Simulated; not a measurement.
What LDA and CCSD(T) cost for C2H6ClGeN

C2H6ClGeN (SMILES C[N](C)[Ge][Cl]) has 11 atoms, and is taken here as neutral and with spin multiplicity 1. A run at the CCSD(T)/def2-TZVPP level (267 basis functions) took 6.4 min, on 4 threads of an Intel Xeon at 2.5 GHz. Every run below took under ten minutes.

Neighbour distances: Ge–Cl 2.21 Å, Ge–N 1.82 Å, C–N 1.44 to 1.45 Å, C–H 1.09 to 1.10 Å. Single points, run with an electronic-structure code. Each run used 4 threads of an Intel Xeon at 2.5 GHz.

Method     Basis                       Energy (hartree)  Correlation energy (hartree)  HOMO–LUMO gap (eV)  Dipole (D)  Wall time  Notes
LDA        def2-TZVPP (267 functions)  −2666.06071       –                             3.41                –           4.9 s
revPBE-D4  def2-TZVPP (267 functions)  −2671.64426       –                             3.49                –           8.0 s
B97M-V     def2-TZVPP (267 functions)  −2671.38081       –                             3.85                –           22 s
r²SCAN-D4  def2-TZVPP (267 functions)  −2671.78065       –                             3.76                3.21        13 s       also forces
HSE06-D4   def2-TZVPP (267 functions)  −2671.31659       –                             4.60                –           11 s
PBE0-D4    def2-TZVPP (267 functions)  −2671.33187       –                             5.37                –           12 s
ωB97X-V    def2-TZVPP (267 functions)  −2671.59701       –                             9.67                –           22 s
PBE-QIDH   def2-TZVPP (267 functions)  −2670.89024       –                             –                   –           20 s       17 frozen orbitals
MP2        def2-QZVPP (510 functions)  −2670.02660       −1.30857                      –                   –           67 s       17 frozen orbitals
RPA@PBE    def2-TZVPP (267 functions)  −2670.17857       −1.59363                      –                   –           13 s       17 frozen orbitals
CCSD(T)    def2-TZVPP (267 functions)  −2669.72865       −1.07178                      –                   –           6.4 min    17 frozen orbitals

On like hardware and at like settings, PBE-QIDH/def2-TZVPP took about 4.0 times as long as LDA/def2-TZVPP, RPA@PBE/def2-TZVPP about 2.6 times and CCSD(T)/def2-TZVPP about 79 times. No ratio to LDA/def2-TZVPP is drawn for r²SCAN-D4/def2-TZVPP or MP2/def2-QZVPP, since the runs differ in settings.

The CCSD(T)/def2-TZVPP run was launched with:
    dft run in.yaml --threads 4 --pin off --events-out ev --progress --plain --max-ram 10444MiB

Times are wall-clock times, each measured once on a host shared with other jobs, which makes it rough. The times of the program are those of a development build of December 2026. Unless noted, its times include a search for a lower state from other starts. The results hold for the settings shown, and need not be converged.
